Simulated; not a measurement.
NbN4H7 at 11 levels of theory: results, times and hardware

NbN4H7 (SMILES [NH]=[Nb]([NH2])([NH2])[NH2]) has 12 atoms, and is taken here as neutral and with spin multiplicity 1. A run at the CCSD(T)/def2-TZVPP level (278 basis functions) needed 9.0 s, on one NVIDIA H100 GPU and 2 threads of an AMD EPYC 7R13 (Zen 3).

Neighbour distances: Nb–N 1.75 to 1.99 Å, N–H 1.01 Å. Single points, run with an electronic-structure code. Settings: core potential. Each run used one NVIDIA H100 GPU and 2 threads of an AMD EPYC 7R13 (Zen 3).

Method     Basis                       Energy (hartree)  Correlation energy (hartree)  HOMO–LUMO gap (eV)  Dipole (D)  Wall time  Notes
BLYP-D4    def2-TZVPP (278 functions)  −280.37739        –                             4.47                –           2.6 s
revPBE-D4  def2-TZVPP (278 functions)  −280.45630        –                             4.49                –           1.5 s
B97M-V     def2-TZVPP (278 functions)  −280.40979        –                             5.04                –           3.6 s
r²SCAN-D4  def2-TZVPP (278 functions)  −280.35691        –                             4.93                1.26        3.4 s      also forces
HSE06-D4   def2-TZVPP (278 functions)  −280.16184        –                             5.90                –           5.0 s
LC-ωPBE    def2-TZVPP (278 functions)  −280.30533        –                             11.21               –           2.6 s
PBE0-D4    def2-TZVPP (278 functions)  −280.17455        –                             6.68                –           2.7 s
B2PLYP     def2-TZVPP (278 functions)  −280.18758        –                             –                   –           4.8 s      4 frozen orbitals
MP2        def2-QZVPP (519 functions)  −279.91838        −1.45487                      –                   –           4.5 s      4 frozen orbitals
RPA@PBE    def2-TZVPP (278 functions)  −280.40381        −2.03172                      –                   –           7.5 s      4 frozen orbitals
CCSD(T)    def2-TZVPP (278 functions)  −279.85397        −1.40624                      –                   –           9.0 s      4 frozen orbitals

No ratio to BLYP-D4/def2-TZVPP is drawn for the higher levels, because of different settings or a GPU on a shared host.

The CCSD(T)/def2-TZVPP run was launched with:
    dft run in.yaml --threads 2 --pin off --events-out ev --progress --plain --max-ram 22528MiB --backend cuda --devices 0, --max-vram 18GiB

Times are wall-clock times, each measured once on a shared host, where other jobs can slow it. Other jobs may have used the GPU too. The program was a development build of December 2026, and later builds may differ in speed. Unless noted, its times include a search for a lower state from other starts. The results hold for the settings shown, and need not be converged.
